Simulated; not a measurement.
# Timings for C2H7ClSn: PBE, PBE0 and more

C2H7ClSn has 11 atoms, and is taken here with a charge of −1 and with spin multiplicity 2. A run at the PBE0-D4/def2-TZVPD level (239 basis functions) finished in 51 s, on 4 threads of an Intel Xeon at 2.5 GHz, building on an earlier run. Every run below took under a minute.

Neighbour distances: Sn–Cl 2.39 Å, Sn–C 2.16 Å, Sn–H 1.73 Å, C–H 1.11 Å. Single points, run with an electronic-structure code. Settings: def2-TZVPD (239 functions); unrestricted; no search from other starts; core potential; started from an earlier run. Hardware for each run: 4 threads of an Intel Xeon at 2.5 GHz.
- PBE-D4: 15 s; energy −754.69027 hartree
- r²SCAN-D4: 46 s; energy −754.98715 hartree
- PBE0-D4: 51 s; energy −754.74641 hartree

No ratio to PBE-D4 is drawn for r²SCAN-D4 or PBE0-D4, because of a start from an earlier run. The highest filled level lies above zero in at least one run, where the extra charge is then held only by the finite basis.

The PBE0-D4 run was launched with `dft run in.yaml --threads 4 --pin off --events-out ev --progress --plain --max-ram 3916MiB`.

Times are wall-clock times, each measured once on a host shared with other jobs, which makes it rough. The times of the program are those of a development build of December 2026. Results belong to these settings; their convergence is not shown here.
